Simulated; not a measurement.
# The cost of calculations on C6H14F2Si

C6H14F2Si has 23 atoms, and is taken here with a charge of +1 and with spin multiplicity 2. A run at the MP2/def2-TZVPD level (471 basis functions) took 8.5 s, on one NVIDIA H100 GPU and 4 threads of an AMD EPYC 7R13 (Zen 3).

Neighbour distances: Si–F 1.60 Å, Si–C 1.86 Å, C–C 1.53 Å, C–H 1.09 to 1.10 Å. Single points, run with an electronic-structure code. Settings: unrestricted. Hardware for each run: one NVIDIA H100 GPU and 4 threads of an AMD EPYC 7R13 (Zen 3).

| Method | Basis | Energy (hartree) | Correlation energy (hartree) | Wall time | Notes |
| --- | --- | --- | --- | --- | --- |
| PBE-QIDH | def2-SVPD (302 functions) | −725.59721 | – | 12 s | 13 frozen orbitals; density fitting; scalar-relativistic; also forces |
| MP2 | def2-TZVPD (471 functions) | −724.80347 | −1.63005 | 8.5 s | 13 frozen orbitals |

No cost ratio is given, since the runs differ in settings.

The MP2/def2-TZVPD run was launched with `dft run in.yaml --threads 4 --pin off --events-out ev --progress --plain --max-ram 66560MiB --backend cuda --devices 0, --max-vram 37GiB`.

Each time is the wall time of a single run on a host shared with other jobs, which makes it rough. Other jobs may have used the GPU too. The program was a development build of December 2026, and later builds may differ in speed. Unless noted, its times include a search for a lower state from other starts. The results hold for the settings shown, and need not be converged.
